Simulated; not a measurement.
What PBE and CCSD(T) cost for AlBSiNH5

AlBSiNH5 has 9 atoms, and is taken here as neutral and with spin multiplicity 1. A run at the CCSD(T)/def2-TZVPP level (216 basis functions) took 72 s, on 2 threads of an Arm Neoverse V1. Every run below took under five minutes.

Neighbour distances include: Si–N 1.93 Å, B–Si 1.92 Å, Al–B 2.05 Å, B–N 1.56 Å. Single points, run with an electronic-structure code. Settings: def2-TZVPP (216 functions). Each run used 2 threads of an Arm Neoverse V1.

Method     Energy (hartree)  Correlation energy (hartree)  HOMO–LUMO gap (eV)  Wall time  Notes
PBE-D4     −614.13090        –                             –                   3.2 s
r²SCAN-D4  −614.41477        –                             –                   7.0 s
B3LYP-D4   −614.58100        –                             –                   3.8 s
PBE0-D4    −614.18747        –                             3.96                4.0 s
ωB97M-V    −614.44101        –                             –                   13 s
CCSD(T)    −613.45379        −0.58713                      –                   72 s       12 frozen orbitals

With matching settings and hardware, r²SCAN-D4 took about 2.2 times as long as PBE-D4, ωB97M-V about 4.1 times and CCSD(T) about 22 times.

The CCSD(T) run was launched with:
    dft run in.yaml --threads 2 --pin off --events-out ev --progress --plain --max-ram 4352MiB

Each time is the wall time of a single run on a shared host, where other jobs can slow it. The times of the program are those of a development build of December 2026. Unless noted, its times include a search for a lower state from other starts. The results hold for the settings shown, and need not be converged.
